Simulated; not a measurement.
# The cost of calculations on Hf3Si3

Hf3Si3 has 6 atoms, and is taken here as neutral and with spin multiplicity 5, which need not be its ground state. A run at the CCSD(T)/def2-SVP level (150 basis functions) needed 3.4 min, on 4 threads of an Arm Neoverse V2, building on an earlier run. Every run below took under five minutes.

Neighbour distances: Hf–Hf 2.80 to 3.50 Å, Hf–Si 2.57 to 2.67 Å, Si–Si 2.38 Å. Single points, run with an electronic-structure code. Settings: unrestricted; no search from other starts; core potential; started from an earlier run. Hardware for each run: 4 threads of an Arm Neoverse V2.

| Method | Basis | Energy (hartree) | Correlation energy (hartree) | Wall time | Notes |
| --- | --- | --- | --- | --- | --- |
| BLYP-D4 | def2-TZVP (231 functions) | −1012.36954 | – | 11 s |  |
| PBE-D4 | def2-TZVP (231 functions) | −1012.09897 | – | 9.5 s |  |
| r²SCAN-D4 | def2-TZVP (231 functions) | −1012.42439 | – | 26 s |  |
| PBE0-D4 | def2-TZVP (231 functions) | −1012.03931 | – | 23 s |  |
| r²SCANh-D4 | def2-TZVP (231 functions) | −1012.35915 | – | 32 s |  |
| MP2 | def2-TZVP (231 functions) | −1010.26498 | −1.25851 | 12 s | 15 frozen orbitals |
| CCSD(T) | def2-SVP (150 functions) | −1009.71675 | −1.06255 | 3.4 min | 15 frozen orbitals |

No ratio to PBE-D4/def2-TZVP is drawn for the higher levels, because of different settings or a start from an earlier run. ⟨S²⟩ of the unrestricted determinant reaches 6.65, against 6.00 for a pure spin state. The T1 diagnostic reaches 0.066, so coupled cluster is less dependable here than usual.

The CCSD(T)/def2-SVP run was launched with `dft run in.yaml --threads 4 --pin off --events-out ev --progress --plain --max-ram 4787MiB`.

Times are wall-clock times, each measured once on a shared host, where other jobs can slow it. The program was a development build of December 2026, and later builds may differ in speed. Results belong to these settings; their convergence is not shown here.
